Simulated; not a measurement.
# The cost of calculations on K8Zn8IF23

The system is a supercell of composition K8Zn8IF23 with a charge of +1 per cell. A run at the HSE06 level (40 atoms, 1×1×1 shifted k mesh) finished in 85 s, on one NVIDIA H100 GPU and 2 threads of an AMD EPYC 7R13 (Zen 3). Every run below took under five minutes.

Cell: 40 atoms, edges of 8.105 Å, angles of 90°, 13.31 Å³ per atom. Single point with forces, populations, fields on a grid and analysis of states, computed with an electronic-structure code. Settings: plane waves to 420 eV with PAW; a 1×1×1 shifted k mesh; spin-polarised; symmetry off. HSE06 took 85 s on one NVIDIA H100 GPU and 2 threads of an AMD EPYC 7R13 (Zen 3). Result: gap 1.38 eV, largest force 0.562 eV/Å, net moment 1.00 μB.

At one k point in this cell, the results of HSE06 may be off. The forces show that the atoms are well away from equilibrium.

Starting cell: 40 atoms, edges of 8.105 Å, angles of 90°, 13.31 Å³ per atom. Its atoms' positions may differ from those above. Relaxation of the atoms, run with an electronic-structure code. Further output: populations. Settings: plane waves to 420 eV with PAW; a 1×1×1 shifted k mesh; spin-polarised; symmetry off. PBEsol took 81 s on one NVIDIA H100 GPU and 2 threads of an AMD EPYC 7R13 (Zen 3). Result: gap 0.34 eV, net moment 1.00 μB.

The HSE06 run was launched with `dft run in.yaml --threads 2 --pin off --max-ram 20900MiB --runs-dir r --events-out ev --progress --plain --backend cuda --devices 0, --max-vram 18GiB`.

Times are wall-clock times, each measured once on a host shared with other jobs, which makes it rough. Other jobs may have used the GPU too. The times of the program are those of a development build of December 2026. With spin, its times can include a search for a lower state. Gaps lie between the cell's highest filled and lowest empty level on the k mesh. The 1×1×1 mesh is coarse, and a denser one would cost more. The results hold for the settings shown, and need not be converged.
